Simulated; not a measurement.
How long does CCSD(T) take for C5H8N2?

C5H8N2 (SMILES Cc1c[nH]cc1N) has 15 atoms, and is taken here as neutral and with spin multiplicity 1. A run at the CCSD(T)/def2-SVP level (138 basis functions) took 66 s, on 2 threads of an Intel Xeon at 2.5 GHz (Skylake/Cascade Lake). Every run below took under five minutes.

Neighbour distances: C–N 1.36 to 1.40 Å, C–C 1.38 to 1.49 Å, N–H 1.01 to 1.02 Å, C–H 1.09 to 1.10 Å. Single points, run with an electronic-structure code. Each run used 2 threads of an Intel Xeon at 2.5 GHz (Skylake/Cascade Lake).

Method   Basis                       Energy (hartree)  Correlation energy (hartree)  Wall time  Notes
MP2      def2-TZVPP (329 functions)  −304.22197        −1.23286                      38 s       7 frozen orbitals
CCSD(T)  def2-SVP (138 functions)    −303.74781        −1.09468                      66 s       7 frozen orbitals

No cost ratio is given, since the runs differ in settings.

Another geometry was used too. Neighbour distances: C–N 1.36 to 1.40 Å, C–C 1.37 to 1.49 Å, N–H 1.00 to 1.01 Å, C–H 1.07 to 1.09 Å. Single point, run with an electronic-structure code. Settings: def2-SVP (138 functions); no search from other starts. r²SCAN-D4 took 5.4 s on 2 threads of an Intel Xeon at 2.5 GHz (Skylake/Cascade Lake). Result: energy −304.44132 hartree, HOMO–LUMO gap 4.97 eV.

The CCSD(T)/def2-SVP run was launched with:
    dft run input.yaml --threads 2 --pin off --max-ram 5220MiB --events-out events.jsonl --progress --plain --runs-dir runs

Times are wall-clock times, each measured once on a host shared with other jobs, which makes it rough. The program was a development build of December 2026, and later builds may differ in speed. Unless noted, its times include a search for a lower state from other starts. The results hold for the settings shown, and need not be converged.
